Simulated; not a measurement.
# Zr3Mn at 3 levels of theory: results, times and hardware

The system is a crystal of composition Zr3Mn. A run at the r²SCAN level (4 atoms, 11×11×11 k mesh) finished in 23 s, on 2 threads of an Arm Neoverse V2. Every run below took under a minute.

Cell: 4 atoms, space group I4/mmm, edges of 5.455 Å, angles of 133.4°, 133.4° and 68°, 21.03 Å³ per atom. Single points with forces and stress, computed with an electronic-structure code.

| Method | Basis | k mesh | Gap (eV) | Pressure (GPa) | Net moment (μB) | Wall time | Hardware | Notes |
| --- | --- | --- | --- | --- | --- | --- | --- | --- |
| PBE | PAW, 420 eV | 9×9×9 | none | −0.8 | 3.83 | 13 s | 2 threads, AMD EPYC 9R14 (Zen 4) | spin-polarised; also fields on a grid |
| PBEsol | PAW, 420 eV | 9×9×9 | none | −4.9 | 3.86 | 12 s | 2 threads, AMD EPYC 9R14 (Zen 4) | spin-polarised |
| r²SCAN | PAW, 500 eV | 11×11×11 | none | −7.1 | – | 23 s | 2 threads, Arm Neoverse V2 | no spin polarisation |

No ratio to PBE is drawn for r²SCAN, since the runs differ in hardware and settings.

The r²SCAN run was launched with `dft run input.yaml --threads 2 --pin off --max-ram 6144MiB --backend cpu --events-out ev --progress --plain --runs-dir out`.

Times are wall-clock times, each measured once on a shared host, where other jobs can slow it. The times of the program are those of a development build of December 2026. With spin, its times can include a search for a lower state. Results belong to these settings; their convergence is not shown here.
